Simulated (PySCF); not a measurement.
Timings for CH6BrN: CAM-B3LYP and PBE0

CH6BrN (SMILES CBr.N) has 9 atoms, and is taken here as neutral and with spin multiplicity 1. An NMR calculation at the PBE0/pcSseg-2 level (219 basis functions) took 26 s in PySCF, on 1 thread of an Arm Neoverse V1. Every run below took under a minute.

Neighbour distances: C–Br 1.94 Å, N–H 1.02 Å, C–H 1.09 to 1.10 Å. No bond of normal length joins CH3Br and NH3, which come within 2.40 Å. TDDFT calculation with polarisability, run with PySCF 2.14.0 (with in-house routines). Settings: def2-SVPD (129 functions); density fitting. CAM-B3LYP (6 singlets and 2 triplets) took 12 s on 1 thread of an Arm Neoverse V1. Result: lowest singlet excitation 6.23 eV, HOMO–LUMO gap 9.97 eV.

The geometry is the same as above. NMR calculation with field gradients, computed with PySCF 2.14.0 (with in-house routines). Settings: pcSseg-2 (219 functions); density fitting. PBE0 took 26 s on 1 thread of an Arm Neoverse V1. Result: mean C shielding 160.0 ppm, mean H shielding 29.50 ppm, HOMO–LUMO gap 7.76 eV.

Each time is the wall time of a single run on a host shared with other jobs, which makes it rough. The results hold for the settings shown, and need not be converged.
